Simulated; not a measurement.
# What PBEsol and HSE06 cost for Ti36HO72

The system is a supercell of composition Ti36HO72 with a charge of −1 per cell. A relaxation of the atoms at the HSE06 level (109 atoms, 1×1×1 shifted k mesh) finished in 62 s, on one NVIDIA GB200 GPU and 8 threads of an Arm Neoverse V2. Every run below took under five minutes.

Starting cell: 109 atoms, edges of 11.311, 11.311 and 9.548 Å, angles of 90°, 11.21 Å³ per atom. Relaxation of the atoms, run with an electronic-structure code. Further output: populations and analysis of states. Settings: plane waves to 420 eV with PAW; a 1×1×1 shifted k mesh; no spin polarisation; symmetry off. HSE06 took 62 s on one NVIDIA GB200 GPU and 8 threads of an Arm Neoverse V2. Result: gap 0.28 eV.

At one k point in this cell, the results of HSE06 may be off.

Starting cell: 109 atoms, edges of 11.311, 11.311 and 9.548 Å, angles of 90°, 11.21 Å³ per atom. Its atoms' positions may differ from those above. Relaxation of the atoms, run with an electronic-structure code. Further output: populations. Settings: plane waves to 420 eV with PAW; a 1×1×1 shifted k mesh; no spin polarisation; symmetry off. PBEsol took 15 s on one NVIDIA GB200 GPU and 8 threads of an Arm Neoverse V2. Result: gap 0.13 eV.

The HSE06 run was launched with `dft run in.yaml --threads 8 --pin off --max-ram 118750MiB --runs-dir r --events-out ev --progress --plain --backend cuda --devices 0, --max-vram 170GiB`.

Each time is the wall time of a single run on a host shared with other jobs, which makes it rough. Other jobs may have used the GPU too. The program was a development build of December 2026, and later builds may differ in speed. Gaps lie between the cell's highest filled and lowest empty level on the k mesh. Results belong to these settings; their convergence is not shown here.
